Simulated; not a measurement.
# CHGaGeO: results and run times by method

CHGaGeO (SMILES [CH]#[Ge][O][Ga]) has 5 atoms, and is taken here as neutral and with spin multiplicity 3, which need not be its ground state. A run at the r²SCAN-D4/def2-SVP level (97 basis functions) took 2.8 s, on 2 threads of an Arm Neoverse V2. Every run below took under a minute.

Neighbour distances: Ge–O 1.77 Å, Ga–O 1.80 Å, Ge–C 1.93 Å, C–H 1.10 Å. Single points, run with an electronic-structure code. Settings: unrestricted. Hardware for each run: 2 threads of an Arm Neoverse V2.

| Method | Basis | Energy (hartree) | Wall time | Notes |
| --- | --- | --- | --- | --- |
| r²SCAN-D4 | def2-SVP (97 functions) | −4115.04089 | 2.8 s | no search from other starts |
| HF | STO-3G (47 functions) | −4064.46470 | 11 s |  |

No cost ratio is given, since the runs differ in settings. ⟨S²⟩ of the unrestricted determinant reaches 3.03, against 2.00 for a pure spin state.

The r²SCAN-D4/def2-SVP run was launched with `dft run input.yaml --threads 2 --pin off --max-ram 4350MiB --events-out events.jsonl --progress --plain --runs-dir runs`.

Each time is the wall time of a single run on a shared host, where other jobs can slow it. The times of the program are those of a development build of December 2026. Unless noted, its times include a search for a lower state from other starts. The results hold for the settings shown, and need not be converged.
